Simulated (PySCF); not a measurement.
What BLYP and BHandHLYP cost for C8H7N

C8H7N (SMILES C#CC1(C#C)CN1C=C) has 16 atoms, and is taken here as neutral and with spin multiplicity 1. An NMR calculation at the BHandHLYP/pcSseg-1 level (188 basis functions) finished in 39 s in PySCF, on 1 thread of an Arm Neoverse N1. Every run below took under a minute.

Neighbour distances: C–N 1.38 to 1.45 Å, C–C 1.20 to 1.50 Å, C–H 1.05 to 1.09 Å. NMR calculations, run with PySCF 2.14.0 (with in-house routines). Settings: pcSseg-1 (188 functions); density fitting. Hardware for each run: 1 thread of an Arm Neoverse N1.

Method     Mean C shielding (ppm)  Mean H shielding (ppm)  HOMO–LUMO gap (eV)  Wall time
BLYP       99.5                    28.57                   4.26                57 s
BHandHLYP  106.3                   28.55                   8.52                39 s

With matching settings and hardware, BHandHLYP took about 0.69 times as long as BLYP. A ratio under one can come from fewer iterations or a quieter host.

Times are wall-clock times, each measured once on a host shared with other jobs, which makes it rough. Results belong to these settings; their convergence is not shown here.
